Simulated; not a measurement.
# The cost of calculations on C6H6FNO

C6H6FNO (SMILES Nc1c(O)cccc1F) has 15 atoms, and is taken here as neutral and with spin multiplicity 1. A run at the CCSD(T)/def2-SVP level (156 basis functions) needed 67 s, on 4 threads of an Arm Neoverse V1.

Neighbour distances include: C–F 1.35 Å, C–O 1.37 Å, C–N 1.38 Å, C–C 1.39 to 1.41 Å. Single points, run with an electronic-structure code. Each run used 4 threads of an Arm Neoverse V1.
- PBE0 (def2-SVPD, 234 functions; also forces): 8.1 s; energy −461.25582 hartree, HOMO–LUMO gap 5.96 eV, dipole 2.28 D
- MP2 (def2-TZVPP, 363 functions; 9 frozen orbitals): 14 s; energy −461.26095 hartree, correlation energy −1.63525 hartree
- CCSD(T) (def2-SVP, 156 functions; 9 frozen orbitals): 67 s; energy −460.49348 hartree, correlation energy −1.40163 hartree

No ratio to PBE0/def2-SVPD is drawn for MP2/def2-TZVPP or CCSD(T)/def2-SVP, since the runs differ in settings.

Another geometry was used too. Neighbour distances include: C–F 1.36 Å, C–O 1.37 Å, C–N 1.37 Å, C–C 1.38 to 1.41 Å. Single point, run with an electronic-structure code. Settings: def2-SVP (156 functions); no search from other starts. r²SCAN-D4 took 2.6 s on 4 threads of an Arm Neoverse V1. Result: energy −461.48556 hartree.

The CCSD(T)/def2-SVP run was launched with `dft run input.yaml --threads 4 --pin off --max-ram 7830MiB --events-out events.jsonl --progress --plain --runs-dir runs`.

Each time is the wall time of a single run on a shared host, where other jobs can slow it. The program was a development build of December 2026, and later builds may differ in speed. Unless noted, its times include a search for a lower state from other starts. Results belong to these settings; their convergence is not shown here.
